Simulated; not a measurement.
# The cost of calculations on PHTeF

PHTeF (SMILES F[TeH]=[P-]) has 4 atoms, and is taken here with a charge of −1 and with spin multiplicity 1. A run at the r²SCAN-D4/def2-SVPD level (90 basis functions) took 1.4 s, on 2 threads of an Arm Neoverse V2. Every run below took under ten seconds.

Neighbour distances: P–Te 2.29 Å, Te–F 2.32 Å, Te–H 1.85 Å. Single points, computed with an electronic-structure code. Each one ran with 2 threads of an Arm Neoverse V2.

| Method | Basis | Energy (hartree) | HOMO–LUMO gap (eV) | Wall time | Notes |
| --- | --- | --- | --- | --- | --- |
| r²SCAN-D4 | def2-SVPD (90 functions) | −709.66767 | 0.32 | 1.4 s | no search from other starts; core potential |
| HF | STO-3G (42 functions) | −6982.21812 | – | 0.60 s |  |

No ratio is drawn from the two times, since the runs differ in settings. The highest filled level lies above zero in at least one run, where the extra charge is then held only by the finite basis.

The r²SCAN-D4/def2-SVPD run was launched with `dft run input.yaml --threads 2 --pin off --max-ram 4350MiB --events-out events.jsonl --progress --plain --runs-dir runs`.

Each time is the wall time of a single run on a host shared with other jobs, which makes it rough. The program was a development build of December 2026, and later builds may differ in speed. Unless noted, its times include a search for a lower state from other starts. Results belong to these settings; their convergence is not shown here.
